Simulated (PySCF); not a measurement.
The cost of calculations on C3H9S

C3H9S (SMILES CCC[SH2+]) has 13 atoms, and is taken here with a charge of +1 and with spin multiplicity 1. A run at the PBE0-D3(BJ)/pcseg-2 level (250 basis functions) needed 8.1 s in PySCF, on 1 thread of an Arm Neoverse V2. Every run below took under a minute.

Neighbour distances: C–S 1.84 Å, C–C 1.52 Å, S–H 1.36 Å, C–H 1.10 Å. Single points, run with PySCF 2.14.0 (with in-house routines). Settings: density fitting. Each one ran with 1 thread of an Arm Neoverse V2.

Method        Basis                      Energy (hartree)  HOMO–LUMO gap (eV)  Wall time
LDA           def2-TZVP (184 functions)  −515.17957        5.56                9.6 s
BP86-D3(BJ)   def2-TZVP (184 functions)  −517.75314        5.78                11 s
TPSS-D3(BJ)   def2-TZVP (184 functions)  −517.76047        6.17                17 s
HF            def2-TZVP (184 functions)  −516.16394        15.34               1.5 s
HSE06         def2-TZVP (184 functions)  −517.43607        7.40                13 s
PBE0-D3(BJ)   def2-TZVP (184 functions)  −517.41751        8.19                5.2 s
PBE0-D3(BJ)   pcseg-2 (250 functions)    −517.42524        8.17                8.1 s
ωB97X-D3(BJ)  def2-TZVP (184 functions)  −517.78921        12.91               5.7 s

With matching settings and hardware, PBE0-D3(BJ)/def2-TZVP took about 0.54 times as long as LDA/def2-TZVP. A ratio under one can come from fewer iterations or a quieter host. No ratio to LDA/def2-TZVP is drawn for TPSS-D3(BJ)/def2-TZVP, PBE0-D3(BJ)/pcseg-2 or ωB97X-D3(BJ)/def2-TZVP, because of different settings or possibly different loads on the hosts.

Each time is the wall time of a single run on a host shared with other jobs, which makes it rough. Results belong to these settings; their convergence is not shown here.
